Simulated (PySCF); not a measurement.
# The cost of calculations on C7H12O

C7H12O (SMILES OCC1CC2CCC12) has 20 atoms, and is taken here as neutral and with spin multiplicity 1. An NMR calculation at the PBE0/pcSseg-1 level (196 basis functions) needed 31 s in PySCF, on 1 thread of an AMD EPYC 7B13 (Zen 3). Every run below took under a minute.

Neighbour distances: C–O 1.41 Å, C–C 1.52 to 1.54 Å, O–H 0.96 Å, C–H 1.09 to 1.10 Å. NMR calculations, run with PySCF 2.14.0 (with in-house routines). Settings: pcSseg-1 (196 functions); density fitting. Each run used 1 thread of an AMD EPYC 7B13 (Zen 3).

| Method | Mean C shielding (ppm) | Mean H shielding (ppm) | HOMO–LUMO gap (eV) | Wall time | Notes |
| --- | --- | --- | --- | --- | --- |
| PBE0 | 147.5 | 29.40 | 8.75 | 31 s | also field gradients |
| WP04 | 133.6 | 29.78 | 8.33 | 27 s |  |

No ratio is drawn from the two times, since the runs differ in settings.

Each time is the wall time of a single run on a host shared with other jobs, which makes it rough. Results belong to these settings; their convergence is not shown here.
